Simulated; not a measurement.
# What PBE and B2PLYP cost for In8Sb7H24

In8Sb7H24 has 39 atoms, and is taken here as neutral and with spin multiplicity 2. A run at the B2PLYP/def2-SVP level (510 basis functions) finished in 31 s, on one NVIDIA H100 GPU and 2 threads of an AMD EPYC 7R13 (Zen 3), building on an earlier run. Every run below took under a minute.

Neighbour distances: In–Sb 2.81 to 2.94 Å, Sb–H 1.72 to 1.73 Å, In–H 1.75 Å. Single points, computed with an electronic-structure code. Settings: def2-SVP (510 functions); unrestricted; no search from other starts; density fitting; core potential. Each one ran with one NVIDIA H100 GPU and 2 threads of an AMD EPYC 7R13 (Zen 3).
- PBE-D4 (started from an earlier run): 17 s; energy −3217.27584 hartree
- HSE06: 25 s; energy −3217.28009 hartree
- PBE0-D4: 27 s; energy −3217.38751 hartree
- B2PLYP (60 frozen orbitals; started from an earlier run): 31 s; energy −3213.01684 hartree

No ratio to PBE-D4 is drawn for HSE06, PBE0-D4 or B2PLYP, because of different settings or a start from an earlier run.

The B2PLYP run was launched with `dft run in.yaml --threads 2 --pin off --events-out ev --progress --plain --max-ram 32768MiB --backend cuda --devices 0, --max-vram 18GiB`.

Each time is the wall time of a single run on a host shared with other jobs, which makes it rough. Other jobs may have used the GPU too. The times of the program are those of a development build of December 2026. The results hold for the settings shown, and need not be converged.
